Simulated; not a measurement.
# How long does PBE0 take for Al4Sb4H16?

Al4Sb4H16 has 24 atoms, and is taken here with a charge of −1 and with spin multiplicity 2. A run at the PBE0-D4/def2-SVP level (256 basis functions) took 35 s, on 4 threads of an Arm Neoverse V1.

Neighbour distances: Al–Sb 2.73 Å, Sb–H 1.72 Å, Al–H 1.60 Å. Single points, computed with an electronic-structure code. Settings: def2-SVP (256 functions); unrestricted; no search from other starts; core potential. Each run used 4 threads of an Arm Neoverse V1.

| Method | Energy (hartree) | Wall time | Notes |
| --- | --- | --- | --- |
| PBE-D4 | −1939.47310 | 24 s | started from an earlier run |
| revPBE-D4 | −1940.08645 | 24 s | started from an earlier run |
| PBE0-D4 | −1939.63843 | 35 s |  |

No ratio to PBE-D4 is drawn for PBE0-D4, since the runs differ in settings. The highest filled level lies above zero in at least one run, where the extra charge is then held only by the finite basis.

The PBE0-D4 run was launched with `dft run in.yaml --threads 4 --pin off --events-out ev --progress --plain --max-ram 6963MiB`.

Times are wall-clock times, each measured once on a shared host, where other jobs can slow it. The program was a development build of December 2026, and later builds may differ in speed. The results hold for the settings shown, and need not be converged.
